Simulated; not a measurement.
# The cost of calculations on CaCN2

The system is a crystal of composition CaCN2. A run at the HSE06 level (4 atoms, 6×6×2 k mesh) finished in 15 s, on 4 threads of an Arm Neoverse N1. Every run below took under a minute.

Cell: 4 atoms, space group P3m1, edges of 3.166, 3.166 and 5.495 Å, angles of 90°, 90° and 120°, 11.93 Å³ per atom. Single points with forces and stress, run with an electronic-structure code. Settings: plane waves to 420 eV with PAW; no spin polarisation. Hardware for each run: 4 threads of an Arm Neoverse N1.
- PBE (6×6×4 mesh; also fields on a grid): 1.7 s; no gap, pressure 2.6 GPa, largest force 0.740 eV/Å
- HSE06 (6×6×2 mesh): 15 s; no gap, pressure −2.2 GPa, largest force 0.297 eV/Å

No cost ratio is given, since the runs differ in settings.

The HSE06 run was launched with `dft run input.yaml --threads 4 --pin off --max-ram 3686MiB --backend cpu --events-out ev --progress --plain --runs-dir out`.

Each time is the wall time of a single run on a host shared with other jobs, which makes it rough. The program was a development build of December 2026, and later builds may differ in speed. The 6×6×2 mesh is coarse, and a denser one would cost more. Results belong to these settings; their convergence is not shown here.
